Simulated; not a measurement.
# How long does CCSDT(Q) take for BHCl?

BHCl has 3 atoms, and is taken here with a charge of +1 and with spin multiplicity 3, which need not be its ground state. A run at the CCSDT(Q)/cc-pVTZ level (78 basis functions) finished in 25 s, on one NVIDIA H100 GPU and 2 threads of an AMD EPYC 7R13 (Zen 3). Every run below took under five minutes.

Neighbour distances: B–Cl 1.71 Å, B–H 1.19 Å. Single points, run with an electronic-structure code.

| Method | Basis | Energy (hartree) | Correlation energy (hartree) | Wall time | Hardware | Notes |
| --- | --- | --- | --- | --- | --- | --- |
| PBE | cc-pVTZ (78 functions) | −484.92849 | – | 3.2 s | 1 thread, AMD EPYC 7R13 (Zen 3) | unrestricted |
| r²SCAN | cc-pVTZ (78 functions) | −485.11305 | – | 5.5 s | 1 thread, AMD EPYC 7R13 (Zen 3) | unrestricted |
| HF | cc-pVTZ (78 functions) | −484.33565 | – | 1.8 s | 1 thread, AMD EPYC 7R13 (Zen 3) | unrestricted |
| B3LYP | cc-pVTZ (78 functions) | −485.17734 | – | 1.6 s | 1 thread, AMD EPYC 7R13 (Zen 3) | unrestricted |
| PBE0 | cc-pVTZ (78 functions) | −484.96884 | – | 1.6 s | 1 thread, AMD EPYC 7R13 (Zen 3) | unrestricted |
| ωB97M-V | cc-pVTZ (78 functions) | −485.11250 | – | 8.0 s | 1 thread, AMD EPYC 7R13 (Zen 3) | unrestricted |
| B2PLYP | cc-pVTZ (78 functions) | −484.99952 | – | 2.0 s | 1 thread, AMD EPYC 7R13 (Zen 3) | 6 frozen orbitals; unrestricted |
| RPA@PBE | cc-pVTZ (78 functions) | −484.74420 | −0.44751 | 4.0 s | 1 thread, AMD EPYC 7R13 (Zen 3) | 6 frozen orbitals; unrestricted |
| CCSD(T) | cc-pVTZ (78 functions) | −484.59604 | −0.26038 | 12 s | 1 thread, AMD EPYC 7R13 (Zen 3) | 6 frozen orbitals; unrestricted |
| CCSD(T) | def2-QZVPP (157 functions) | −484.62461 | −0.28136 | 59 s | 4 threads, Arm Neoverse V1 | 6 frozen orbitals; unrestricted |
| CCSDT(Q) | cc-pVTZ (78 functions) | −484.59819 | −0.26253 | 25 s | 1 × NVIDIA H100 + 2 threads, AMD EPYC 7R13 (Zen 3) | 6 frozen orbitals; unrestricted |
| CCSDTQ | cc-pVDZ (37 functions) | −484.50842 | −0.19794 | 2.0 min | 1 × NVIDIA H100 + 2 threads, AMD EPYC 7R13 (Zen 3) | 6 frozen orbitals; unrestricted |
| full CI | 6-31G (24 functions) | −484.32226 | – | 6.0 s | 1 × NVIDIA H100 + 2 threads, AMD EPYC 7R13 (Zen 3) | 6 frozen orbitals; restricted open-shell |

No ratio to PBE/cc-pVTZ is drawn for the higher levels, because of different hardware or settings or searches for a lower state. CCSDT(Q)/cc-pVTZ lies 2.15 millihartree below CCSD(T)/cc-pVTZ.

The CCSDT(Q)/cc-pVTZ run was launched with `dft run in.yaml --threads 2 --pin off --events-out ev --progress --plain --max-ram 16896MiB --backend cuda --devices 0, --max-vram 18GiB`.

Each time is the wall time of a single run on a shared host, where other jobs can slow it. Other jobs may have used the GPU too. The times of the program are those of a development build of December 2026. Unless noted, its times include a search for a lower state from other starts. Results belong to these settings; their convergence is not shown here.
